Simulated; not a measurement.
# Timings for SiH3Se3F: PBE0 and PBE0-DH

SiH3Se3F has 8 atoms, and is taken here with a charge of −1 and with spin multiplicity 2. A run at the PBE0-DH/ANO-RCC-VTZP level (235 basis functions) needed 85 s, on 4 threads of an Intel Xeon Platinum 8375C (Ice Lake). Every run below took under five minutes.

Neighbour distances: Si–Se 2.26 Å, Si–F 1.63 Å, Se–H 1.47 Å. Single point, computed with an electronic-structure code. Settings: def2-SVPD (194 functions); unrestricted; no search from other starts. PBE0 took 15 s on 2 threads of an Arm Neoverse V2. Result: energy −7593.83996 hartree.

Another geometry was used too. Neighbour distances: Si–Se 2.26 to 2.27 Å, Si–F 1.60 Å, Se–H 1.47 Å. Single point with forces, run with an electronic-structure code. Settings: ANO-RCC-VTZP (235 functions); unrestricted; no search from other starts. PBE0-DH (33 frozen orbitals) took 85 s on 4 threads of an Intel Xeon Platinum 8375C (Ice Lake). Result: energy −7680.28003 hartree.

The PBE0-DH/ANO-RCC-VTZP run was launched with `dft run in.yaml --threads 4 --pin off --events-out ev --progress --plain --max-ram 11315MiB`.

Times are wall-clock times, each measured once on a shared host, where other jobs can slow it. The times of the program are those of a development build of December 2026. The results hold for the settings shown, and need not be converged.
